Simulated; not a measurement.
How long does r²SCAN take for LiLaGe2?

The system is a crystal of composition LiLaGe2. A relaxation of cell and atoms at the r²SCAN level (16 atoms, 4×8×3 k mesh) took 2.4 min, on 6 threads of an Intel Xeon 6975P-C (Granite Rapids). Every run below took under ten minutes.

Starting cell: 16 atoms, space group Pnma, edges of 7.841, 4.006 and 10.876 Å, angles of 90°, 21.35 Å³ per atom. Relaxation of cell and atoms, run with an electronic-structure code. Settings: plane waves to 500 eV with PAW (an earlier set); a 4×8×3 k mesh; no spin polarisation. r²SCAN took 2.4 min on 6 threads of an Intel Xeon 6975P-C (Granite Rapids). Result: relaxed volume 21.66 Å³/atom, no gap.

Starting cell: 16 atoms, space group Pnma, edges of 7.910, 4.010 and 10.892 Å, angles of 90°, 21.59 Å³ per atom. Relaxation of cell and atoms, run with an electronic-structure code. Settings: plane waves to 420 eV with PAW; a 4×8×4 k mesh; no spin polarisation. PBE took 8.0 min on 1 thread of an Arm Neoverse V2. Result: relaxed volume 21.78 Å³/atom, no gap.

The r²SCAN run was launched with:
    dft run input.yaml --threads 6 --pin off --max-ram 14336MiB --backend cpu --events-out ev --progress --plain --runs-dir out

Each time is the wall time of a single run on a host shared with other jobs, which makes it rough. The program was a development build of December 2026, and later builds may differ in speed. Results belong to these settings; their convergence is not shown here.
